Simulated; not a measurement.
# Timings for CH4BNS: PBE, CCSD(T) and more

CH4BNS (SMILES BNC=S) has 8 atoms, and is taken here as neutral and with spin multiplicity 1. A run at the CCSD(T)/def2-TZVPP level (191 basis functions) took 54 s, on 2 threads of an Arm Neoverse V1. Every run below took under a minute.

Neighbour distances include: C–S 1.62 Å, C–N 1.37 Å, B–N 1.41 Å, N–H 1.01 Å. Single points, computed with an electronic-structure code. Settings: def2-TZVPP (191 functions). Each one ran with 2 threads of an Arm Neoverse V1.
- PBE-D4: 2.0 s; energy −518.05414 hartree
- r²SCAN-D4: 4.3 s; energy −518.28168 hartree
- B3LYP-D4: 3.1 s; energy −518.41809 hartree
- PBE0-D4: 2.6 s; energy −518.09622 hartree, HOMO–LUMO gap 4.56 eV
- ωB97M-V: 9.0 s; energy −518.30513 hartree
- CCSD(T) (8 frozen orbitals): 54 s; energy −517.64370 hartree, correlation energy −0.70391 hartree

With matching settings and hardware, r²SCAN-D4 took about 2.1 times as long as PBE-D4, ωB97M-V about 4.4 times and CCSD(T) about 26 times.

The CCSD(T) run was launched with `dft run in.yaml --threads 2 --pin off --events-out ev --progress --plain --max-ram 4352MiB`.

Times are wall-clock times, each measured once on a host shared with other jobs, which makes it rough. The program was a development build of December 2026, and later builds may differ in speed. Unless noted, its times include a search for a lower state from other starts. Results belong to these settings; their convergence is not shown here.
